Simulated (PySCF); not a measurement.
# Timings for C7H4O2: ωB97X-D and PBE0

C7H4O2 (SMILES CC#Cc1cc(=O)c1=O) has 13 atoms, and is taken here as neutral and with spin multiplicity 1. A TDDFT calculation at the PBE0/def2-SVPD level (218 basis functions) took 39 s in PySCF, on 1 thread of an Intel Xeon Platinum 8488C (Sapphire Rapids). Every run below took under a minute.

Neighbour distances: C–O 1.19 to 1.20 Å, C–C 1.21 to 1.55 Å, C–H 1.07 to 1.09 Å. TDDFT calculations with polarisability, run with PySCF 2.14.0 (with in-house routines). Settings: density fitting. Each one ran with 1 thread of an Intel Xeon Platinum 8488C (Sapphire Rapids).

| Method | Basis | Lowest singlet excitation (eV) | HOMO–LUMO gap (eV) | Wall time | Notes |
| --- | --- | --- | --- | --- | --- |
| PBE0 | def2-SVPD (218 functions) | 2.86 | 4.38 | 39 s | 6 singlets and 2 triplets; also fields on a grid |
| ωB97X-D | 6-31G (89 functions) | 3.14 | 7.97 | 8.6 s | 3 singlets and 2 triplets |

No cost ratio is given, since the runs differ in settings.

Each time is the wall time of a single run on a host shared with other jobs, which makes it rough. Results belong to these settings; their convergence is not shown here.
